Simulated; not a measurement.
# NaSi23O48 at 3 levels of theory: results, times and hardware

The system is a supercell of composition NaSi23O48. A run at the HSE06 level (72 atoms, 1×1×1 shifted k mesh) finished in 26 s, on one NVIDIA GB200 GPU and 8 threads of an Arm Neoverse V2.

Cell: 72 atoms, edges of 10.042, 10.042 and 11.019 Å, angles of 90°, 90° and 120°, 13.36 Å³ per atom. Single points with forces, run with an electronic-structure code. Settings: a 1×1×1 k mesh; spin-polarised; total moment held. Each run used one NVIDIA H100 GPU and 4 threads of an AMD EPYC 7R13 (Zen 3).

| Method | Basis | Gap (eV) | Largest force (eV/Å) | Net moment (μB) | Wall time | Notes |
| --- | --- | --- | --- | --- | --- | --- |
| PBE | PAW (an earlier set), 420 eV | 0.09 | 0.017 | 3.00 | 3.1 s | started from an earlier run |
| r²SCAN | PAW (an earlier set), 500 eV | 0.11 | 0.819 | 3.00 | 5.8 s |  |

No ratio is drawn from the two times, since the runs differ in settings.

Another structure of this composition: 72 atoms, edges of 8.389, 8.389 and 8.036 Å, angles of 90°, 7.85 Å³ per atom. Single point with forces, populations and analysis of states, computed with an electronic-structure code. Settings: plane waves to 420 eV with PAW; a 1×1×1 shifted k mesh; spin-polarised; symmetry off. HSE06 took 26 s on one NVIDIA GB200 GPU and 8 threads of an Arm Neoverse V2. Result: gap 0.25 eV, largest force 0.835 eV/Å, net moment 1.00 μB.

At one k point in this cell, the results of HSE06 may be off. The forces show that the atoms are well away from equilibrium.

The HSE06 run was launched with `dft run in.yaml --threads 8 --pin off --max-ram 118750MiB --runs-dir r --events-out ev --progress --plain --backend cuda --devices 0, --max-vram 170GiB`.

Each time is the wall time of a single run on a host shared with other jobs, which makes it rough. Other jobs may have used the GPU too. The times of the program are those of a development build of December 2026. With spin, its times can include a search for a lower state. Gaps lie between the cell's highest filled and lowest empty level on the k mesh. The 1×1×1 mesh is coarse, and a denser one would cost more. Results belong to these settings; their convergence is not shown here.
